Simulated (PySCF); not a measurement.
# TlNH2: results and run times by method

TlNH2 has 4 atoms, and is taken here as neutral and with spin multiplicity 1. A run at the ωB97X level (50 basis functions) finished in 1.9 s in PySCF, on 2 threads of an Arm Neoverse N1, building on an earlier run. Every run below took under ten seconds.

Neighbour distances: Tl–N 2.20 Å, N–H 1.02 Å. Single points with forces, computed with PySCF 2.14.0. Settings: Tl def2-SVP with ECP60, N def2-SVP, H def2-SVP (50 functions); density fitting; started from an earlier run. Each run used 2 threads of an Arm Neoverse N1.

| Method | Energy (hartree) | HOMO–LUMO gap (eV) | Dipole (D) | Wall time |
| --- | --- | --- | --- | --- |
| BLYP | −228.39377 | 2.47 | 0.03 | 1.7 s |
| BP86 | −228.58214 | 2.60 | 0.05 | 1.8 s |
| TPSS | −228.38997 | 2.72 | 0.21 | 2.4 s |
| ωB97X | −228.44440 | 8.49 | 0.51 | 1.9 s |

No ratio to BLYP is drawn for TPSS or ωB97X, because of a start from an earlier run.

The ωB97X run was launched with `OMP_NUM_THREADS=2 python run.py`.

Times are wall-clock times, each measured once on a shared host, where other jobs can slow it. The results hold for the settings shown, and need not be converged.
